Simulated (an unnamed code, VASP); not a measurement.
# W24Se48F: results and run times by method

The system is a supercell of composition W24Se48F with a charge of −1 per cell. A run at the HSE06 level (73 atoms, 1×1×1 shifted k mesh) needed 37 s in the unnamed code, on one NVIDIA H100 GPU and 4 threads of an AMD EPYC 7R13 (Zen 3).

Cell: 73 atoms, edges of 11.258, 11.258 and 12.826 Å, angles of 90°, 90° and 120°, 19.29 Å³ per atom. Single points with forces, run with the unnamed code. Settings: a 1×1×1 shifted k mesh; no spin polarisation. Hardware for each run: one NVIDIA H100 GPU and 4 threads of an AMD EPYC 7R13 (Zen 3).
- r²SCAN (plane waves to 500 eV with PAW (an earlier set)): 7.4 s; gap 1.90 eV, largest force 0.375 eV/Å
- HSE06 (plane waves to 420 eV with PAW (an earlier set)): 37 s; gap 2.31 eV, largest force 0.555 eV/Å

No cost ratio is given, since the runs differ in settings.

Cell: 73 atoms, edges of 11.258, 11.258 and 12.826 Å, angles of 90°, 90° and 120°, 19.29 Å³ per atom. Its atoms' positions may differ from those above. Single point with forces, stress and fields on a grid, run with VASP 6.6.1. Settings: plane waves to 520 eV with PAW (F, Se, W_sv); a 1×1×1 shifted k mesh; no spin polarisation. PBE result: largest force 1.156 eV/Å.

The forces show that the atoms are well away from equilibrium.

Times are wall-clock times, each measured once on a shared host, where other jobs can slow it. Other jobs may have used the GPU too. The unnamed code was a development build of December 2026, and later builds may differ in speed. Gaps lie between the cell's highest filled and lowest empty level on the k mesh. Results belong to these settings; their convergence is not shown here.
